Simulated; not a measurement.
How long does CCSDTQ take for CH2As?

CH2As has 4 atoms, and is taken here with a charge of +1 and with spin multiplicity 3, which need not be its ground state. A run at the CCSDTQ/cc-pVDZ level (51 basis functions) took 38 s, on one NVIDIA H100 GPU and 2 threads of an AMD EPYC 7R13 (Zen 3). Every run below took under a minute.

Neighbour distances: C–As 1.75 Å, As–H 1.53 Å, C–H 1.08 Å. Single points, run with an electronic-structure code. Settings: cc-pVDZ (51 functions).

Method    Energy (hartree)  Correlation energy (hartree)  Wall time  Hardware                                            Notes
BLYP      −2274.71029       –                             2.9 s      1 thread, AMD EPYC 7R13 (Zen 3)                     unrestricted
PBE       −2274.28308       –                             2.4 s      1 thread, AMD EPYC 7R13 (Zen 3)                     unrestricted
r²SCAN    −2274.63914       –                             3.3 s      1 thread, AMD EPYC 7R13 (Zen 3)                     unrestricted; also forces
HF        −2272.78790       –                             1.3 s      1 thread, AMD EPYC 7R13 (Zen 3)                     unrestricted
B3LYP     −2274.71763       –                             1.9 s      1 thread, AMD EPYC 7R13 (Zen 3)                     unrestricted
PBE0      −2274.35307       –                             2.1 s      1 thread, AMD EPYC 7R13 (Zen 3)                     unrestricted; also forces
ωB97M-V   −2274.52769       –                             7.5 s      1 thread, AMD EPYC 7R13 (Zen 3)                     unrestricted; also forces
B2PLYP    −2274.21037       –                             2.5 s      1 thread, AMD EPYC 7R13 (Zen 3)                     15 frozen orbitals; unrestricted
RPA@PBE   −2273.10466       −0.34593                      3.7 s      1 thread, AMD EPYC 7R13 (Zen 3)                     15 frozen orbitals; unrestricted
CCSD(T)   −2273.00123       −0.21333                      7.0 s      1 thread, AMD EPYC 7R13 (Zen 3)                     15 frozen orbitals; unrestricted; also forces
CCSDT(Q)  −2273.00314       −0.21523                      23 s       1 thread, AMD EPYC 7R13 (Zen 3)                     15 frozen orbitals; unrestricted
CCSDTQ    −2273.00309       −0.22033                      38 s       1 × NVIDIA H100 + 2 threads, AMD EPYC 7R13 (Zen 3)  15 frozen orbitals; restricted open-shell

No ratio to PBE is drawn for the higher levels, because of different hardware or settings or searches for a lower state. CCSDT(Q) lies 1.91 millihartree below CCSD(T). A busy host probably lengthened the run of CCSDTQ.

The CCSDTQ run was launched with:
    dft run in.yaml --threads 2 --pin off --events-out ev --progress --plain --max-ram 24576MiB --backend cuda --devices 0, --max-vram 18GiB

Times are wall-clock times, each measured once on a shared host, where other jobs can slow it. Other jobs may have used the GPU too. The times of the program are those of a development build of December 2026. Unless noted, its times include a search for a lower state from other starts. Results belong to these settings; their convergence is not shown here.
